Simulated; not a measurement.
# Timings for C4H11N: HF and r²SCAN

C4H11N (SMILES CCC[NH+]C) has 16 atoms, and is taken here with a charge of +1 and with spin multiplicity 2. A run at the r²SCAN-D4/def2-SVP level (125 basis functions) needed 9.0 s, on 2 threads of an AMD EPYC (Zen 3). Every run below took under ten seconds.

Neighbour distances: C–N 1.39 to 1.41 Å, C–C 1.51 to 1.58 Å, N–H 1.01 Å, C–H 1.09 to 1.10 Å. Single points, run with an electronic-structure code. Settings: unrestricted. Each run used 2 threads of an AMD EPYC (Zen 3).

| Method | Basis | Energy (hartree) | Wall time | Notes |
| --- | --- | --- | --- | --- |
| r²SCAN-D4 | def2-SVP (125 functions) | −213.21187 | 9.0 s | no search from other starts |
| HF | STO-3G (36 functions) | −209.57107 | 0.98 s |  |

No cost ratio is given, since the runs differ in settings.

The r²SCAN-D4/def2-SVP run was launched with `dft run input.yaml --threads 2 --pin off --max-ram 4350MiB --events-out events.jsonl --progress --plain --runs-dir runs`.

Times are wall-clock times, each measured once on a shared host, where other jobs can slow it. The program was a development build of December 2026, and later builds may differ in speed. Unless noted, its times include a search for a lower state from other starts. Results belong to these settings; their convergence is not shown here.
